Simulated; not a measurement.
Timings for GaSi2NH8O2: HF and r²SCAN

GaSi2NH8O2 has 14 atoms, and is taken here as neutral and with spin multiplicity 1. A run at the r²SCAN-D4/def2-SVP level (150 basis functions) needed 5.4 s, on 2 threads of an Arm Neoverse V1. Every run below took under ten seconds.

Neighbour distances include: Ga–Si 2.65 Å, Ga–O 1.87 to 2.13 Å, Si–O 1.59 to 1.72 Å, Si–N 1.72 to 1.74 Å. Single points, run with an electronic-structure code. Hardware for each run: 2 threads of an Arm Neoverse V1.

Method     Basis                     Energy (hartree)  HOMO–LUMO gap (eV)  Wall time  Notes
r²SCAN-D4  def2-SVP (150 functions)  −2713.25346       6.10                5.4 s      no search from other starts
HF         STO-3G (59 functions)     −2678.29400       –                   0.58 s

No ratio is drawn from the two times, since the runs differ in settings.

The r²SCAN-D4/def2-SVP run was launched with:
    dft run input.yaml --threads 2 --pin off --max-ram 6090MiB --events-out events.jsonl --progress --plain --runs-dir runs

Each time is the wall time of a single run on a shared host, where other jobs can slow it. The program was a development build of December 2026, and later builds may differ in speed. Unless noted, its times include a search for a lower state from other starts. Results belong to these settings; their convergence is not shown here.
